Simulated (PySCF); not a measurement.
# What WP04 and PBE0 cost for C5H9NOSi

C5H9NOSi (SMILES N#C[SiH]1CCOCC1) has 17 atoms, and is taken here as neutral and with spin multiplicity 1. An NMR calculation at the PBE0/pcSseg-1 level (188 basis functions) took 29 s in PySCF, on 1 thread of an Arm Neoverse V2. Every run below took under five minutes.

Neighbour distances include: Si–C 1.87 to 1.90 Å, C–O 1.41 Å, C–N 1.15 Å, C–C 1.53 Å. NMR calculations with field gradients, run with PySCF 2.14.0 (with in-house routines). Settings: density fitting.
- PBE0 (pcSseg-1, 188 functions): 29 s on 1 thread of an Arm Neoverse V2; mean C shielding 128.3 ppm, mean H shielding 28.94 ppm, HOMO–LUMO gap 7.41 eV
- WP04 (ANO-RCC-VDZP, 161 functions): 90 s on 1 thread of an Intel Xeon Platinum 8259CL (Cascade Lake); mean C shielding 122.6 ppm, mean H shielding 29.38 ppm, HOMO–LUMO gap 6.52 eV

No cost ratio is given, since the runs differ in hardware and settings.

Each time is the wall time of a single run on a shared host, where other jobs can slow it. The results hold for the settings shown, and need not be converged.
